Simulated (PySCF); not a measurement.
# How long does PBE0 take for C7H11N?

C7H11N (SMILES NCC1=CCC=CC1) has 19 atoms, and is taken here as neutral and with spin multiplicity 1. An NMR calculation at the PBE0/pcSseg-1 level (191 basis functions) finished in 30 s in PySCF, on 1 thread of an Arm Neoverse V2.

Neighbour distances: C–N 1.46 Å, C–C 1.32 to 1.50 Å, N–H 1.01 to 1.02 Å, C–H 1.08 to 1.10 Å. NMR calculations with field gradients, run with PySCF 2.14.0 (with in-house routines). Settings: density fitting. Each run used 1 thread of an Arm Neoverse V2.
- PBE0 (pcSseg-1, 191 functions): 30 s; mean C shielding 93.7 ppm, mean H shielding 28.29 ppm, HOMO–LUMO gap 7.02 eV
- ωB97X (ANO-RCC-VDZP, 167 functions; continuum solvent, benzene): 72 s; mean C shielding 103.5 ppm, mean H shielding 28.55 ppm, HOMO–LUMO gap 10.87 eV

No cost ratio is given, since the runs differ in settings.

Each time is the wall time of a single run on a shared host, where other jobs can slow it. Results belong to these settings; their convergence is not shown here.
